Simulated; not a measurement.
# GeSi18N23H at 2 levels of theory: results, times and hardware

The system is a supercell of composition GeSi18N23H with a charge of −1 per cell. A run at the HSE06 level (43 atoms, 1×1×1 shifted k mesh) took 52 s, on one NVIDIA H100 GPU and 2 threads of an AMD EPYC 7R13 (Zen 3). Every run below took under a minute.

Cell: 43 atoms, edges of 7.625, 7.625 and 8.731 Å, angles of 90°, 90° and 120°, 10.22 Å³ per atom. Single point with forces, populations, fields on a grid and analysis of states, computed with an electronic-structure code. Settings: plane waves to 420 eV with PAW; a 1×1×1 shifted k mesh; spin-polarised; symmetry off. HSE06 took 52 s on one NVIDIA H100 GPU and 2 threads of an AMD EPYC 7R13 (Zen 3). Result: gap 1.98 eV, largest force 0.379 eV/Å, net moment 1.00 μB.

Starting cell: 43 atoms, edges of 7.625, 7.625 and 8.731 Å, angles of 90°, 90° and 120°, 10.22 Å³ per atom. Its atoms' positions may differ from those above. Relaxation of the atoms, run with an electronic-structure code. Further output: populations and fields on a grid. Settings: plane waves to 420 eV with PAW; a 1×1×1 shifted k mesh; spin-polarised; symmetry off. PBEsol took 45 s on one NVIDIA H100 GPU and 2 threads of an AMD EPYC 7R13 (Zen 3). Result: gap 0.92 eV, net moment 1.00 μB.

The HSE06 run was launched with `dft run in.yaml --threads 2 --pin off --max-ram 30400MiB --runs-dir r --events-out ev --progress --plain --backend cuda --devices 0, --max-vram 18GiB`.

Times are wall-clock times, each measured once on a shared host, where other jobs can slow it. Other jobs may have used the GPU too. The program was a development build of December 2026, and later builds may differ in speed. With spin, its times can include a search for a lower state. Gaps lie between the cell's highest filled and lowest empty level on the k mesh. The 1×1×1 mesh is coarse, and a denser one would cost more. The results hold for the settings shown, and need not be converged.
